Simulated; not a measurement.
# What r²SCAN and CCSD(T) cost for C5H6O3S

C5H6O3S (SMILES O=CC1SCOCC1=O) has 15 atoms, and is taken here as neutral and with spin multiplicity 1. A run at the CCSD(T)/def2-SVP level (160 basis functions) finished in 2.5 min, on 2 threads of an Arm Neoverse V1.

Neighbour distances: C–S 1.85 Å, C–O 1.21 to 1.42 Å, C–C 1.52 to 1.53 Å, C–H 1.10 to 1.12 Å. Single points, computed with an electronic-structure code. Each one ran with 2 threads of an Arm Neoverse V1.
- MP2 (def2-TZVPP, 374 functions; 13 frozen orbitals): 40 s; energy −816.75534 hartree, correlation energy −1.66550 hartree
- CCSD(T) (def2-SVP, 160 functions; 13 frozen orbitals): 2.5 min; energy −815.89784 hartree, correlation energy −1.43671 hartree

No ratio is drawn from the two times, since the runs differ in settings.

Another geometry was used too. Neighbour distances: C–S 1.84 Å, C–O 1.20 to 1.41 Å, C–C 1.51 to 1.52 Å, C–H 1.09 to 1.10 Å. Single point, run with an electronic-structure code. Settings: def2-SVP (160 functions); no search from other starts. r²SCAN-D4 took 5.7 s on 2 threads of an Arm Neoverse V1. Result: energy −817.28019 hartree, HOMO–LUMO gap 3.51 eV.

The CCSD(T)/def2-SVP run was launched with `dft run input.yaml --threads 2 --pin off --max-ram 5220MiB --events-out events.jsonl --progress --plain --runs-dir runs`.

Each time is the wall time of a single run on a shared host, where other jobs can slow it. The times of the program are those of a development build of December 2026. Unless noted, its times include a search for a lower state from other starts. Results belong to these settings; their convergence is not shown here.
